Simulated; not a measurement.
# The cost of calculations on C2H7GeNa

C2H7GeNa has 11 atoms, and is taken here as neutral and with spin multiplicity 1. A run at the r²SCAN-D4/def2-SVP level (110 basis functions) needed 3.6 s, on 2 threads of an Arm Neoverse V1.

Neighbour distances include: Na–Ge 2.78 Å, Ge–C 2.02 Å, Na–C 2.71 to 2.79 Å, C–C 1.52 Å. Single points, computed with an electronic-structure code. Each run used 2 threads of an Arm Neoverse V1.

| Method | Basis | Energy (hartree) | Wall time | Notes |
| --- | --- | --- | --- | --- |
| r²SCAN-D4 | def2-SVP (110 functions) | −2319.13376 | 3.6 s | no search from other starts |
| HF | STO-3G (44 functions) | −2290.30012 | 0.24 s |  |

No ratio is drawn from the two times, since the runs differ in settings.

The r²SCAN-D4/def2-SVP run was launched with `dft run input.yaml --threads 2 --pin off --max-ram 4350MiB --events-out events.jsonl --progress --plain --runs-dir runs`.

Each time is the wall time of a single run on a shared host, where other jobs can slow it. The times of the program are those of a development build of December 2026. Unless noted, its times include a search for a lower state from other starts. Results belong to these settings; their convergence is not shown here.
